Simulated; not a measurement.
# C3H7AlO2: results and run times by method

C3H7AlO2 has 13 atoms, and is taken here as neutral and with spin multiplicity 1. A run at the CCSD(T)/def2-TZVPP level (295 basis functions) finished in 7.3 min, on 4 threads of an Intel Xeon Platinum 8488C (Sapphire Rapids). Every run below took under ten minutes.

Neighbour distances include: Al–O 2.06 Å, Al–C 1.96 Å, C–O 1.19 to 1.52 Å, C–C 1.50 Å. Single points, run with an electronic-structure code. Each run used 4 threads of an Intel Xeon Platinum 8488C (Sapphire Rapids).

| Method | Basis | Energy (hartree) | Correlation energy (hartree) | HOMO–LUMO gap (eV) | Dipole (D) | Wall time | Notes |
| --- | --- | --- | --- | --- | --- | --- | --- |
| PBE-D4 | def2-TZVPP (295 functions) | −511.05784 | – | 4.54 | 0.99 | 2.7 s | also forces |
| r²SCAN-D4 | def2-TZVPP (295 functions) | −511.33422 | – | 5.06 | 1.02 | 4.1 s | also forces |
| B3LYP-D4 | def2-TZVPP (295 functions) | −511.54970 | – | 6.39 | 1.01 | 5.5 s | also forces |
| PBE0-D4 | def2-TZVPP (295 functions) | −511.08955 | – | 6.83 | – | 3.2 s |  |
| ωB97X-V | def2-TZVPP (295 functions) | −511.38083 | – | 11.16 | – | 7.5 s |  |
| B2PLYP | def2-TZVPP (295 functions) | −511.18159 | – | – | – | 6.5 s | 10 frozen orbitals |
| MP2 | def2-QZVPP (565 functions) | −510.56202 | −1.12324 | – | – | 27 s | 10 frozen orbitals |
| CCSD(T) | def2-TZVPP (295 functions) | −510.55094 | −1.13170 | – | – | 7.3 min | 10 frozen orbitals |

With matching settings and hardware, r²SCAN-D4/def2-TZVPP took about 1.5 times as long as PBE-D4/def2-TZVPP, and B3LYP-D4/def2-TZVPP about 2.1 times. No ratio to PBE-D4/def2-TZVPP is drawn for the other higher levels, since the runs differ in settings.

The CCSD(T)/def2-TZVPP run was launched with `dft run in.yaml --threads 4 --pin off --events-out ev --progress --plain --max-ram 10444MiB`.

Times are wall-clock times, each measured once on a host shared with other jobs, which makes it rough. The times of the program are those of a development build of December 2026. Unless noted, its times include a search for a lower state from other starts. Results belong to these settings; their convergence is not shown here.
